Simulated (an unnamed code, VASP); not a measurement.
# Timings for PdIn: PBE, B3LYP and more

The system is a crystal of composition PdIn. A relaxation of cell and atoms at the B3LYP level (2 atoms, 4×4×4 k mesh) finished in 31 s in the unnamed code, on one NVIDIA H100 GPU and 2 threads of an AMD EPYC 7R13 (Zen 3).

Starting cell: 2 atoms, space group Pm-3m, edges of 3.272 Å, angles of 90°, 17.51 Å³ per atom. Relaxations of cell and atoms, run with the unnamed code. Settings: no spin polarisation.

| Method | Basis | k mesh | Relaxed volume (Å³/atom) | Gap (eV) | Wall time | Hardware | Notes |
| --- | --- | --- | --- | --- | --- | --- | --- |
| PBE | PAW, 420 eV | 8×8×8 | 18.04 | none | 4.8 s | 2 threads, Arm Neoverse V1 |  |
| r²SCAN | PAW, 500 eV | 8×8×8 | 17.44 | none | 7.2 s | 2 threads, Arm Neoverse V2 | also fields on a grid |
| HF | PAW, 420 eV | 4×4×4 | 18.57 | none | 53 s | 1 × NVIDIA H100 + 2 threads, AMD EPYC 7R13 (Zen 3) |  |
| B3LYP | PAW, 420 eV | 4×4×4 | 18.47 | none | 31 s | 1 × NVIDIA H100 + 2 threads, AMD EPYC 7R13 (Zen 3) |  |
| HSE06 | PAW, 420 eV | 4×4×4 | 17.41 | none | 27 s | 2 threads, Arm Neoverse V2 |  |
| PBEsol0 | PAW, 420 eV | 4×4×4 | 16.82 | none | 34 s | 1 × NVIDIA H100 + 2 threads, AMD EPYC 7R13 (Zen 3) |  |

No ratio to PBE is drawn for the higher levels, since the runs differ in hardware and settings.

The cell is the same as at the start above. Single points, run with VASP 6.6.1. Settings: plane waves to 520 eV with PAW (In_d, Pd); no spin polarisation.

| Method | k mesh | Gap (eV) | Pressure (GPa) | Hardware | Notes |
| --- | --- | --- | --- | --- | --- |
| PBEsol | 8×8×8 | none | −2.8 | 1 MPI rank, Intel Xeon Platinum 8559C (Emerald Rapids) | also bands on a path |
| LAK | 8×8×8 | none | 9.1 | 1 MPI rank, Intel Xeon Platinum 8559C (Emerald Rapids) | also bands on a path |
| B3LYP | 4×4×4 | none | 7.1 | 1 MPI rank, Intel Xeon Platinum 8259CL (Cascade Lake) |  |

Each step of the B3LYP (VASP) run was launched with `mpirun -np 1 vasp_std > vasp.out`.

Times are wall-clock times, each measured once on a host shared with other jobs, which makes it rough. Other jobs may have used the GPU too. The unnamed code was a development build of December 2026, and later builds may differ in speed. The 4×4×4 mesh is coarse, and a denser one would cost more. Results belong to these settings; their convergence is not shown here.
